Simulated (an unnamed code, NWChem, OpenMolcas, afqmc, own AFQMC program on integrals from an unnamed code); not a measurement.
# How long does CCSDT(Q) take for GeNH3?

GeNH3 has 5 atoms, and is taken here as neutral and with spin multiplicity 1. A run at the CCSDT(Q)/cc-pVDZ level (56 basis functions) needed 96 s in the unnamed code, on 1 thread of an Arm Neoverse V1.

Neighbour distances: Ge–N 1.85 Å, Ge–H 1.56 Å, N–H 1.01 Å. Single points, computed with the unnamed code.

| Method | Basis | Energy (hartree) | Correlation energy (hartree) | Wall time | Hardware | Notes |
| --- | --- | --- | --- | --- | --- | --- |
| LDA | cc-pVDZ (56 functions) | −2129.82824 | – | 4.2 s | 1 thread, Arm Neoverse V1 | unrestricted |
| PBE | cc-pVDZ (56 functions) | −2133.08072 | – | 7.5 s | 1 thread, Arm Neoverse V1 | unrestricted |
| B97M-V | cc-pVDZ (56 functions) | −2133.06456 | – | 33 s | 1 thread, Arm Neoverse V1 | unrestricted |
| r²SCAN | cc-pVDZ (56 functions) | −2133.42192 | – | 18 s | 1 thread, Arm Neoverse V1 | unrestricted |
| HF | cc-pVDZ (56 functions) | −2131.48455 | – | 2.1 s | 1 thread, Arm Neoverse V1 | unrestricted |
| B3LYP | cc-pVDZ (56 functions) | −2133.51767 | – | 6.5 s | 1 thread, Arm Neoverse V1 | unrestricted |
| PBE0 | cc-pVDZ (56 functions) | −2133.13994 | – | 5.5 s | 1 thread, Arm Neoverse V1 | unrestricted |
| ωB97M-V | cc-pVDZ (56 functions) | −2133.32621 | – | 19 s | 1 thread, Arm Neoverse V1 | unrestricted |
| B2PLYP | cc-pVDZ (56 functions) | −2132.99077 | – | 6.0 s | 1 thread, Arm Neoverse V1 | 15 frozen orbitals; unrestricted |
| MP2 | cc-pVDZ (56 functions) | −2148.87059 | −0.24316 | 2.3 s | 1 thread, Arm Neoverse V1 | 15 frozen orbitals; unrestricted; scalar-relativistic |
| RPA@PBE | cc-pVDZ (56 functions) | −2131.88372 | −0.43076 | 11 s | 1 thread, Arm Neoverse V1 | 15 frozen orbitals; unrestricted |
| CCSD(T) | cc-pVDZ (56 functions) | −2131.76550 | −0.28096 | 7.5 s | 1 thread, Arm Neoverse V1 | 15 frozen orbitals; unrestricted |
| CCSD(T) | def2-TZVPP (121 functions) | −2131.88997 | −0.35263 | 2.7 s | 1 × NVIDIA H100 + 1 thread, AMD EPYC 7R13 (Zen 3) | 15 frozen orbitals |
| CCSDT(Q) | cc-pVDZ (56 functions) | −2131.76741 | −0.28286 | 96 s | 1 thread, Arm Neoverse V1 | 15 frozen orbitals; unrestricted |

No ratio to PBE/cc-pVDZ is drawn for the higher levels, because of different hardware or settings or searches for a lower state. ⟨S²⟩ of the unrestricted determinant reaches 0.55, against 0.00 for a pure spin state. CCSDT(Q)/cc-pVDZ lies 1.91 millihartree below CCSD(T)/cc-pVDZ. The T1 diagnostic reaches 0.097, so coupled cluster is less dependable here than usual.

The geometry is the same as above. Single point, run with afqmc (an in-house AFQMC program). Settings: cc-pVDZ (56 functions); unrestricted; 12 correlated electrons; integrals made beforehand. AFQMC/CISD (phaseless, with the CISD trial state; statistical error 0.24 millihartree) result: energy −2131.76742 hartree.

Another geometry was used too. Neighbour distances: Ge–N 1.82 Å, Ge–H 1.60 Å, N–H 1.01 Å. Single points, run with OpenMolcas 26.06. Each one ran with 1 thread of an Arm Neoverse V2.

| Method | Basis | Energy (hartree) | Correlation energy (hartree) | HOMO–LUMO gap (eV) | Dipole (D) | Notes |
| --- | --- | --- | --- | --- | --- | --- |
| SVWN5 | 6-31G (42 functions) | −2129.55261 | – | 2.90 | 2.37 | also forces |
| HF | def2-SVP (61 functions) | −2131.24441 | – | 10.47 | 1.50 | also forces |
| PBE0 | def2-SVP (61 functions) | −2132.91554 | – | 4.96 | 1.86 | also forces |
| MP2 | pcseg-1 (56 functions) | −2131.52849 | −0.26959 | – | – | 10 frozen orbitals |
| CISD | ANO-S-VDZP (56 functions) | −2131.86327 | −0.27630 | – | – | 10 frozen orbitals |

The geometry is the same as just above. Single points, computed with NWChem 7.2.2 or 7.3.0.

| Method | Basis | Energy (hartree) | Correlation energy (hartree) | Dipole (D) | Notes |
| --- | --- | --- | --- | --- | --- |
| B97-D | 6-31G* | −2134.26362 | – | – |  |
| r²SCAN | def2-SVP | −2133.20405 | – | – |  |
| PBE0-D3(BJ) | 3-21G (37 functions) | −2122.86384 | – | 2.37 |  |
| MP2 | def2-TZVP (97 functions) | −2132.02329 | −0.44614 | – | 10 frozen orbitals |

No ratio to B97-D/6-31G* is drawn for r²SCAN/def2-SVP, PBE0-D3(BJ)/3-21G or MP2/def2-TZVP, since the runs differ in hardware and settings. A busy host probably lengthened the run of PBE0-D3(BJ)/3-21G.

The CCSDT(Q)/cc-pVDZ run was launched with `dft run in.yaml --threads 1 --pin off --events-out ev --progress --plain --max-ram 2393MiB`.

Times are wall-clock times, each measured once, in some cases on a host shared with other jobs. Other jobs may have used the GPU too. The unnamed code was a development build of December 2026, and later builds may differ in speed. Unless noted, its times include a search for a lower state from other starts. Results belong to these settings; their convergence is not shown here.
